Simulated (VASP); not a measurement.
# Ba2TiSnO6: results and run times by method

The system is a crystal of composition Ba2TiSnO6. A relaxation of cell and atoms at the r²SCAN level (10 atoms, 6×4×4 k mesh) finished in 50 min in VASP, with 1 MPI rank on an Intel Xeon (Emerald Rapids).

Starting cell: 10 atoms, space group P4/mmm, edges of 4.076, 5.764 and 5.764 Å, angles of 90°, 13.54 Å³ per atom. Relaxations of cell and atoms, computed with VASP 6.6.1. Settings: a 6×4×4 k mesh; no spin polarisation.

| Method | Basis | Relaxed volume (Å³/atom) | Gap (eV) | Wall time | Hardware |
| --- | --- | --- | --- | --- | --- |
| PBE | PAW (Ba_sv, O, Sn_d, Ti_sv), 600 eV | 13.87 | 2.10 | 17 min | 1 MPI rank, Intel Xeon |
| PBEsol | PAW (Ba_sv, O, Sn_d, Ti_sv), 600 eV | 13.38 | 2.37 | 10 min | 1 MPI rank, AMD EPYC (Zen 5) |
| r²SCAN | PAW (Ba_sv, O, Sn_d, Ti_sv), 660 eV | 13.53 | 2.87 | 50 min | 1 MPI rank, Intel Xeon (Emerald Rapids) |

No ratio to PBE is drawn for r²SCAN, since the runs differ in hardware and settings. The time of r²SCAN includes a first relaxation with PBE, which took 17 min.

Each step of the r²SCAN run was launched with `mpirun -np 1 vasp_std > vasp.out`.

Times are wall-clock times, each measured once on a host shared with other jobs, which makes it rough. Gaps are read on the k mesh, which can miss the band edges. Results belong to these settings; their convergence is not shown here.
